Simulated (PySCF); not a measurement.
# What B97-2 and B3LYP cost for C6H5BrO3

C6H5BrO3 (SMILES COc1occc(=O)c1Br) has 15 atoms, and is taken here as neutral and with spin multiplicity 1. A run at the B3LYP/def2-SVP level (183 basis functions) needed 37 s in PySCF, on 1 thread of an AMD EPYC. Every run below took under five minutes.

Neighbour distances: C–Br 1.89 Å, C–O 1.21 to 1.42 Å, C–C 1.34 to 1.47 Å, C–H 1.08 to 1.09 Å. NMR calculation with field gradients, computed with PySCF 2.14.0 (with in-house routines). Settings: 6-31G* (168 functions); density fitting. B97-2 took 66 s on 1 thread of an AMD EPYC. Result: mean C shielding 75.5 ppm, mean H shielding 27.46 ppm, HOMO–LUMO gap 5.40 eV.

The geometry is the same as above. Single point, run with PySCF 2.14.0 (with in-house routines). Settings: def2-SVP (183 functions); density fitting. B3LYP took 37 s on 1 thread of an AMD EPYC. Result: energy −3030.80551 hartree, HOMO–LUMO gap 5.19 eV, dipole 6.48 D.

Times are wall-clock times, each measured once on a shared host, where other jobs can slow it. The results hold for the settings shown, and need not be converged.
